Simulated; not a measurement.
# C12H8N6S2: results and run times by method

C12H8N6S2 (SMILES Sc1cnc(-c2cnc(-c3cnc(S)nc3)nc2)nc1) has 28 atoms, and is taken here as neutral and with spin multiplicity 3, which need not be its ground state. A run at the PBE0-D4/def2-TZVP level (680 basis functions) needed 32 s, on one NVIDIA H100 GPU and 2 threads of an AMD EPYC 7R13 (Zen 3). Every run below took under a minute.

Neighbour distances include: C–S 1.76 to 1.77 Å, C–N 1.33 to 1.35 Å, C–C 1.41 to 1.47 Å, S–H 1.36 Å. Single points, computed with an electronic-structure code. Settings: def2-TZVP (680 functions); unrestricted; no search from other starts; density fitting. Each run used one NVIDIA H100 GPU and 2 threads of an AMD EPYC 7R13 (Zen 3).

| Method | Energy (hartree) | Wall time | Notes |
| --- | --- | --- | --- |
| PBE-D4 | −1585.98610 | 31 s | started from an earlier run |
| PBE0-D4 | −1586.04165 | 32 s |  |

No cost ratio is given, since the runs differ in settings. A busy host probably lengthened the runs of PBE-D4 and PBE0-D4.

The PBE0-D4 run was launched with `dft run in.yaml --threads 2 --pin off --events-out ev --progress --plain --max-ram 32768MiB --backend cuda --devices 0, --max-vram 18GiB`.

Each time is the wall time of a single run on a host shared with other jobs, which makes it rough. Other jobs may have used the GPU too. The program was a development build of December 2026, and later builds may differ in speed. The results hold for the settings shown, and need not be converged.
